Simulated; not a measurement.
# How long does r²SCAN take for Ti3NiAl2O?

The system is a periodic cell of composition Ti3NiAl2O. A run at the r²SCAN level (28 atoms, 5×5×5 k mesh) took 8.1 min, on 2 threads of an Arm Neoverse N1.

Starting cell: 28 atoms, space group Fd-3m, edges of 8.047 Å, angles of 60°, 13.16 Å³ per atom. Relaxation of the atoms, run with an electronic-structure code. Further output: populations and field gradients. Settings: plane waves to 420 eV with PAW; a 5×5×5 k mesh; spin-polarised. PBE took 7.5 min on 2 threads of an Arm Neoverse N1. Result: no gap.

Cell: 28 atoms, space group Fd-3m, edges of 8.047 Å, angles of 60°, 13.16 Å³ per atom. Single point with forces, stress, populations and field gradients, run with an electronic-structure code. Settings: plane waves to 500 eV with PAW; a 5×5×5 k mesh; spin-polarised. r²SCAN took 8.1 min on 2 threads of an Arm Neoverse N1. Result: no gap, pressure −2.6 GPa, largest force 0.157 eV/Å.

The r²SCAN run was launched with `dft run input.yaml --threads 2 --pin off --max-ram 5120MiB --backend cpu --events-out ev --progress --plain --runs-dir out`.

Times are wall-clock times, each measured once on a host shared with other jobs, which makes it rough. The program was a development build of December 2026, and later builds may differ in speed. With spin, its times can include a search for a lower state. Some runs may not have reached the lowest state. Results belong to these settings; their convergence is not shown here.
